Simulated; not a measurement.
# CH11NOSi2 at 12 levels of theory: results, times and hardware

CH11NOSi2 has 16 atoms, and is taken here as neutral and with spin multiplicity 1. A run at the CCSD(T)/def2-TZVPP level (331 basis functions) took 6.0 min, on 8 threads of an Intel Xeon at 2.5 GHz. Every run below took under ten minutes.

Neighbour distances include: Si–O 1.62 to 1.67 Å, C–N 1.46 Å, Si–H 1.48 to 1.49 Å, N–H 1.01 Å. No bond of normal length joins Si2H6O and CH5N, which come within 2.38 Å. The geometry need not be a minimum. Single points, run with an electronic-structure code. Each one ran with 8 threads of an Intel Xeon at 2.5 GHz.

| Method | Basis | Energy (hartree) | Correlation energy (hartree) | HOMO–LUMO gap (eV) | Wall time | Notes |
| --- | --- | --- | --- | --- | --- | --- |
| BLYP-D4 | def2-TZVPP (331 functions) | −753.78813 | – | – | 8.0 s |  |
| PBE-D4 | def2-TZVPP (331 functions) | −753.32604 | – | – | 8.5 s |  |
| B97M-V | def2-TZVPP (331 functions) | −753.66340 | – | – | 15 s |  |
| r²SCAN-D4 | def2-TZVPP (331 functions) | −753.69474 | – | – | 11 s |  |
| HF | STO-3G (44 functions) | −742.58906 | – | – | 0.55 s |  |
| B3LYP-D4 | def2-TZVPP (331 functions) | −753.91946 | – | – | 8.1 s |  |
| PBE0-D4 | def2-TZVPP (331 functions) | −753.40366 | – | 8.35 | 8.1 s |  |
| ωB97M-V | def2-TZVPP (331 functions) | −753.71135 | – | – | 15 s |  |
| B2PLYP | def2-TZVPP (331 functions) | −753.46594 | – | – | 16 s | 13 frozen orbitals |
| MP2 | def2-QZVPP (641 functions) | −752.62277 | −0.97383 | – | 54 s | 13 frozen orbitals |
| RPA@PBE | def2-TZVPP (331 functions) | −753.12348 | −1.57228 | – | 15 s | 13 frozen orbitals |
| CCSD(T) | def2-TZVPP (331 functions) | −752.62768 | −1.00640 | – | 6.0 min | 13 frozen orbitals |

With matching settings and hardware, B2PLYP/def2-TZVPP took about as long as B97M-V/def2-TZVPP, RPA@PBE/def2-TZVPP about as long and CCSD(T)/def2-TZVPP about 24 times as long. No ratio to B97M-V/def2-TZVPP is drawn for MP2/def2-QZVPP, since the runs differ in settings.

The CCSD(T)/def2-TZVPP run was launched with `dft run in.yaml --threads 8 --pin off --events-out ev --progress --plain --max-ram 19148MiB`.

Each time is the wall time of a single run on a host shared with other jobs, which makes it rough. The program was a development build of December 2026, and later builds may differ in speed. Unless noted, its times include a search for a lower state from other starts. The results hold for the settings shown, and need not be converged.
